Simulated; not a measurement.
# SrIr2 at 2 levels of theory: results, times and hardware

The system is a crystal of composition SrIr2. A relaxation of cell and atoms at the r²SCAN level (3 atoms, 6×6×6 k mesh) took 48 s, on 1 thread of a virtual AMD Turin (Zen 5). Every run below took under a minute.

Starting cell: 3 atoms, space group I4/mmm, edges of 5.161 Å, angles of 138.6°, 138.6° and 59.9°, 19.81 Å³ per atom. Relaxations of cell and atoms, run with an electronic-structure code. Settings: a 6×6×6 k mesh; no spin polarisation.

| Method | Basis | Relaxed volume (Å³/atom) | Gap (eV) | Wall time | Hardware |
| --- | --- | --- | --- | --- | --- |
| PBE | PAW, 420 eV | 22.43 | none | 50 s | 1 thread, Intel Xeon Platinum 8259CL (Cascade Lake) |
| r²SCAN | PAW, 500 eV | 21.98 | none | 48 s | 1 thread, virtual AMD Turin (Zen 5) |

No cost ratio is given, since the runs differ in hardware and settings.

The r²SCAN run was launched with `dft run input.yaml --threads 1 --pin off --max-ram 3072MiB --backend cpu --events-out ev --progress --plain --runs-dir out`.

Times are wall-clock times, each measured once on a host shared with other jobs, which makes it rough. The program was a development build of December 2026, and later builds may differ in speed. Results belong to these settings; their convergence is not shown here.
